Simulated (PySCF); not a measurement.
The cost of calculations on Ge2PNH8

Ge2PNH8 (SMILES [NH2][GeH2][GeH2][PH2]) has 12 atoms, and is taken here as neutral and with spin multiplicity 1. An NMR calculation at the PBE0/pcSseg-1 level (163 basis functions) finished in 24 s in PySCF, on 1 thread of an Arm Neoverse V1.

Neighbour distances include: Ge–Ge 2.44 Å, Ge–P 2.30 Å, Ge–N 1.82 Å, Ge–H 1.51 to 1.52 Å. NMR calculations with field gradients, run with PySCF 2.14.0 (with in-house routines). Settings: density fitting. Each run used 1 thread of an Arm Neoverse V1.

Method  Basis                     Mean H shielding (ppm)  HOMO–LUMO gap (eV)  Wall time  Notes
PBE     def2-SVP (136 functions)  29.34                   4.42                25 s       also a triplet excitation
PBE0    pcSseg-1 (163 functions)  29.39                   6.36                24 s

No cost ratio is given, since the runs differ in settings.

Each time is the wall time of a single run on a host shared with other jobs, which makes it rough. The results hold for the settings shown, and need not be converged.
